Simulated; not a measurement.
# How long does CCSD(T) take for SiN2H2?

SiN2H2 (SMILES [N-]=[N+]=[SiH2]) has 5 atoms, and is taken here as neutral and with spin multiplicity 1. A geometry optimisation at the CCSD(T)/cc-pV(T+d)Z level (127 basis functions) needed 68 s, on 8 threads of an Intel Xeon 6975P-C (Granite Rapids). Every run below took under five minutes.

Neighbour distances at the start: Si–N 1.78 Å, N–N 1.13 Å, Si–H 1.42 to 1.45 Å. Geometry optimisations, computed with an electronic-structure code. Settings: cc-pV(T+d)Z (127 functions).

| Method | Energy (hartree) | Correlation energy (hartree) | Dipole (D) | Wall time | Hardware | Notes |
| --- | --- | --- | --- | --- | --- | --- |
| PBE | −399.93843 | – | 0.49 | 12 s | 4 threads, Arm Neoverse N1 |  |
| r²SCAN | −400.11990 | – | 0.65 | 16 s | 4 threads, Intel Xeon Platinum 8488C (Sapphire Rapids) |  |
| HF | −399.02082 | – | 0.83 | 12 s | 4 threads, Arm Neoverse N1 |  |
| B3LYP | −400.23031 | – | 0.91 | 6.0 s | 4 threads, Intel Xeon Platinum 8488C (Sapphire Rapids) |  |
| PBE0 | −399.95430 | – | 1.00 | 7.3 s | 4 threads, Intel Xeon Platinum 8488C (Sapphire Rapids) |  |
| B2PLYP | −400.00998 | – | – | 51 s | 4 threads, AMD EPYC 7R43 (Zen 3) | 7 frozen orbitals |
| MP2 | −399.51388 | −0.50753 | – | 25 s | 4 threads, Arm Neoverse N1 | 7 frozen orbitals |
| CCSD(T) | −399.55696 | −0.54536 | – | 68 s | 8 threads, Intel Xeon 6975P-C (Granite Rapids) | 7 frozen orbitals |

No ratio to PBE is drawn for the higher levels, because of different hardware or possibly different numbers of steps. Some correlated runs don't start from the lowest Hartree–Fock determinant.

The CCSD(T) run was launched with `dft run input.yaml --threads 8 --pin off --max-ram 20480MiB --backend cpu --events-out ev --progress --plain --runs-dir out`.

Each time is the wall time of a single run on a shared host, where other jobs can slow it. The program was a development build of December 2026, and later builds may differ in speed. Unless noted, its times include a search for a lower state from other starts. The results hold for the settings shown, and need not be converged.
